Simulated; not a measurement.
# What r²SCAN and CCSD(T) cost for BSnH3O2

BSnH3O2 (SMILES OB[O][SnH]) has 7 atoms, and is taken here as neutral and with spin multiplicity 1. A run at the CCSD(T)/def2-TZVP level (161 basis functions) took 54 s, on 2 threads of an Arm Neoverse V2. Every run below took under a minute.

Neighbour distances include: Sn–O 2.04 Å, B–O 1.36 to 1.38 Å, Sn–H 1.84 Å, O–H 0.99 Å. Single points, run with an electronic-structure code. Settings: core potential. Each run used 2 threads of an Arm Neoverse V2.
- PBE0 (def2-TZVPD, 200 functions; also forces): 5.1 s; energy −391.38833 hartree, HOMO–LUMO gap 4.41 eV, dipole 4.26 D
- CCSD(T) (def2-TZVP, 161 functions; 7 frozen orbitals): 54 s; energy −390.60468 hartree, correlation energy −0.91652 hartree

No cost ratio is given, since the runs differ in settings.

Another geometry was used too. Neighbour distances include: Sn–O 2.14 Å, B–O 1.32 to 1.40 Å, Sn–H 1.89 Å, O–H 0.96 Å. Single point, run with an electronic-structure code. Settings: def2-SVP (83 functions); no search from other starts; core potential. r²SCAN-D4 took 1.2 s on 2 threads of an Arm Neoverse V2. Result: energy −391.35035 hartree.

The CCSD(T)/def2-TZVP run was launched with `dft run input.yaml --threads 2 --pin off --max-ram 4350MiB --events-out events.jsonl --progress --plain --runs-dir runs`.

Each time is the wall time of a single run on a shared host, where other jobs can slow it. The times of the program are those of a development build of December 2026. Unless noted, its times include a search for a lower state from other starts. The results hold for the settings shown, and need not be converged.
